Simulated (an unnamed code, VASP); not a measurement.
# The cost of calculations on HgSiTe3

The system is a crystal of composition HgSiTe3. A relaxation of cell and atoms at the r²SCAN+rVV10 level (10 atoms, 6×6×2 k mesh) needed 3.7 min in the unnamed code, on 4 threads of an Arm Neoverse V1.

Starting cell: 10 atoms, space group Cmcm, edges of 6.383, 6.383 and 11.440 Å, angles of 90°, 90° and 145.6°, 26.31 Å³ per atom. Relaxation of cell and atoms, run with the unnamed code. Settings: plane waves to 500 eV with PAW; a 6×6×2 k mesh; no spin polarisation. r²SCAN+rVV10 took 3.7 min on 4 threads of an Arm Neoverse V1. Result: relaxed volume 27.07 Å³/atom, no gap.

The cell is the same as at the start above. Single point with forces and stress, run with VASP 6.6.1. Settings: plane waves to 500 eV with PAW (Hg, Si, Te); a 6×6×2 k mesh; no spin polarisation; PBEsol. Result: no gap, pressure 0.1 GPa, largest force 0.022 eV/Å.

The r²SCAN+rVV10 run was launched with `dft run input.yaml --threads 4 --pin off --max-ram 4608MiB --backend cpu --events-out ev --progress --plain --runs-dir out`.

Times are wall-clock times, each measured once on a shared host, where other jobs can slow it. The unnamed code was a development build of December 2026, and later builds may differ in speed. The results hold for the settings shown, and need not be converged.
